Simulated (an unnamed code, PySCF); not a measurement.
How long does PBE0 take for CHS2?

CHS2 has 4 atoms, and is taken here with a charge of +1 and with spin multiplicity 3, which need not be its ground state. A run at the PBE0-D3(BJ)/def2-TZVP level (111 basis functions) finished in 2.4 s in PySCF, on 1 thread of an Arm Neoverse V1.

Neighbour distances: S–S 2.02 Å, C–S 1.74 Å, C–H 1.10 Å. Single point, run with PySCF 2.14.0 (with in-house routines). Settings: def2-TZVP (111 functions); unrestricted; density fitting. PBE0-D3(BJ) took 2.4 s on 1 thread of an Arm Neoverse V1. Result: energy −834.40468 hartree.

Another geometry was used too. Neighbour distances: S–S 2.23 Å, C–S 1.66 Å, C–H 1.08 Å. Single point, run with the unnamed code. Settings: def2-SVP (55 functions); unrestricted; no search from other starts. r²SCAN-D4 result: energy −834.30749 hartree.

The r²SCAN-D4/def2-SVP run was launched with:
    dft run input.yaml --threads 2 --pin off --max-ram 4350MiB --events-out events.jsonl --progress --plain --runs-dir runs

Times are wall-clock times, each measured once on a shared host, where other jobs can slow it. The results hold for the settings shown, and need not be converged.
